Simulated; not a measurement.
# How long does HSE06 take for MgGa26P26O?

The system is a supercell of composition MgGa26P26O with a charge of −1 per cell. A run at the HSE06 level (54 atoms, 1×1×1 shifted k mesh) needed 54 s, on one NVIDIA H100 GPU and 4 threads of an AMD EPYC 7R13 (Zen 3), building on an earlier run.

Cell: 54 atoms, edges of 11.565 Å, angles of 60°, 20.25 Å³ per atom. Single points with forces, computed with an electronic-structure code. Settings: spin-polarised; total moment held. Hardware for each run: one NVIDIA H100 GPU and 4 threads of an AMD EPYC 7R13 (Zen 3).
- r²SCAN (plane waves to 500 eV with PAW (an earlier set); 2×2×2 shifted mesh): 11 s; no gap, largest force 0.165 eV/Å, net moment 1.00 μB
- HSE06 (plane waves to 420 eV with PAW (an earlier set); 1×1×1 shifted mesh; started from an earlier run; also populations, field gradients and analysis of states): 54 s; gap 0.64 eV, largest force 0.210 eV/Å, net moment 1.00 μB

No cost ratio is given, since the runs differ in settings. At one k point in this cell, the results of HSE06 may be off.

Each time is the wall time of a single run on a shared host, where other jobs can slow it. Other jobs may have used the GPU too. The times of the program are those of a development build of December 2026. With spin, its times can include a search for a lower state. Gaps lie between the cell's highest filled and lowest empty level on the k mesh. Results belong to these settings; their convergence is not shown here.
